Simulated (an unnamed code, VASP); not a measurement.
# Timings for W10: r²SCAN

The system is a slab of composition W10. A run at the r²SCAN+rVV10 level (10 atoms, 12×10×1 k mesh) finished in 1.7 min in the unnamed code, on 4 threads of an Intel Xeon 6975P-C (Granite Rapids).

Starting cell: 10 atoms, edges of 3.184, 3.184 and 29.328 Å, angles of 90°. Relaxation of the atoms, computed with VASP 6.6.1. Settings: plane waves to 520 eV with PAW (W_sv); a 14×14×1 k mesh; no spin polarisation; PBE. Result: no gap.

Another structure of this composition: 10 atoms, edges of 3.289, 4.585 and 27.941 Å, angles of 90°. Single point with forces, run with the unnamed code. Settings: plane waves to 500 eV with PAW (an earlier set); a 12×10×1 k mesh; no spin polarisation. r²SCAN+rVV10 took 1.7 min on 4 threads of an Intel Xeon 6975P-C (Granite Rapids). Result: no gap, largest force 0.601 eV/Å.

The forces show that the atoms are well away from equilibrium.

The r²SCAN+rVV10 run was launched with `dft run input.yaml --threads 4 --pin off --max-ram 10240MiB --backend cpu --events-out ev --progress --plain --runs-dir out`.

Each time is the wall time of a single run on a shared host, where other jobs can slow it. The times of the unnamed code are those of a development build of December 2026. The results hold for the settings shown, and need not be converged.
